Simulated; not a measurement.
C3H14N4O4V at 8 levels of theory: results, times and hardware

C3H14N4O4V has 26 atoms, and is taken here with a charge of +1 and with spin multiplicity 1. A run at the MP2/def2-TZVP level (470 basis functions) needed 9.0 s, on one NVIDIA H100 GPU and 2 threads of an AMD EPYC 7R13 (Zen 3), building on an earlier run.

Neighbour distances include: V–O 1.84 Å, V–N 2.12 to 2.23 Å, V–C 2.55 Å, C–O 1.22 to 1.38 Å. Single points, computed with an electronic-structure code. Settings: no search from other starts. Each run used one NVIDIA H100 GPU and 2 threads of an AMD EPYC 7R13 (Zen 3).

Method      Basis                      Energy (hartree)  Correlation energy (hartree)  HOMO–LUMO gap (eV)  Wall time  Notes
PBE-D4      def2-TZVP (470 functions)  −1585.98122       –                             –                   11 s       density fitting; started from an earlier run
B97M-V      def2-TZVP (470 functions)  −1586.53468       –                             0.48                11 s       density fitting; started from an earlier run
r²SCAN-D4   def2-TZVP (470 functions)  −1586.54712       –                             0.20                8.0 s      density fitting; started from an earlier run
HF          STO-3G (87 functions)      −1563.90659       –                             13.18               4.6 s
PBE0-D4     def2-TZVP (470 functions)  −1585.97595       –                             3.12                7.0 s      density fitting; started from an earlier run
r²SCAN0-D4  def2-TZVP (470 functions)  −1586.39589       –                             3.50                18 s       density fitting; started from an earlier run
ωB97X-V     def2-TZVP (470 functions)  −1586.54686       –                             8.25                53 s       density fitting; started from an earlier run
MP2         def2-TZVP (470 functions)  −1584.77302       −2.68041                      –                   9.0 s      16 frozen orbitals; started from an earlier run

No ratio to PBE-D4/def2-TZVP is drawn for the higher levels, because of different settings or a start from an earlier run.

The MP2/def2-TZVP run was launched with:
    dft run in.yaml --threads 2 --pin off --events-out ev --progress --plain --max-ram 32768MiB --backend cuda --devices 0, --max-vram 18GiB

Each time is the wall time of a single run on a host shared with other jobs, which makes it rough. Other jobs may have used the GPU too. The times of the program are those of a development build of December 2026. The results hold for the settings shown, and need not be converged.
